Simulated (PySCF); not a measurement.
# C10H10O: results and run times by method

C10H10O (SMILES O=C(c1ccccc1)C1CC1) has 21 atoms, and is taken here as neutral and with spin multiplicity 1. An NMR calculation at the ωB97X-D/pcSseg-1 level (237 basis functions) needed 78 s in PySCF, on 1 thread of an Arm Neoverse V1. Every run below took under five minutes.

Neighbour distances: C–O 1.21 Å, C–C 1.38 to 1.51 Å, C–H 1.08 Å. NMR calculations, computed with PySCF 2.14.0 (with in-house routines). Settings: density fitting. Each run used 1 thread of an Arm Neoverse V1.

| Method | Basis | Mean C shielding (ppm) | Mean H shielding (ppm) | HOMO–LUMO gap (eV) | Wall time | Notes |
| --- | --- | --- | --- | --- | --- | --- |
| WP04 | def2-SVP (204 functions) | 85.6 | 27.69 | 4.77 | 35 s |  |
| ωB97X-D | pcSseg-1 (237 functions) | 77.3 | 27.00 | 9.47 | 78 s | continuum solvent, chloroform; also field gradients and fields on a grid |

No cost ratio is given, since the runs differ in settings.

Times are wall-clock times, each measured once on a host shared with other jobs, which makes it rough. Results belong to these settings; their convergence is not shown here.
